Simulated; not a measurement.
What PBE and r²SCAN cost for CoSbH4

The system is a crystal of composition CoSbH4. A run at the r²SCAN level (12 atoms, 8×8×3 k mesh) needed 9.2 min, on 1 thread of an Intel Xeon at 2.7 GHz.

Cell: 12 atoms, space group Cmmm, edges of 3.756, 3.756 and 11.223 Å, angles of 90°, 90° and 91.1°, 13.19 Å³ per atom. Single points with forces, stress and populations, computed with an electronic-structure code. Settings: spin-polarised. Hardware for each run: 1 thread of an Intel Xeon at 2.7 GHz.

Method  Basis        k mesh  Gap (eV)  Pressure (GPa)  Largest force (eV/Å)  Wall time  Notes
PBE     PAW, 420 eV  6×6×2   none      0.0             0.003                 49 s
r²SCAN  PAW, 500 eV  8×8×3   none      −1.1            0.221                 9.2 min    also bands on a path, DOS and fields on a grid

No cost ratio is given, since the runs differ in settings.

The r²SCAN run was launched with:
    dft run input.yaml --threads 1 --pin off --max-ram 2560MiB --backend cpu --events-out ev --progress --plain --runs-dir out

Times are wall-clock times, each measured once on a host shared with other jobs, which makes it rough. The times of the program are those of a development build of December 2026. With spin, its times can include a search for a lower state. Some runs may not have reached the lowest state. The results hold for the settings shown, and need not be converged.
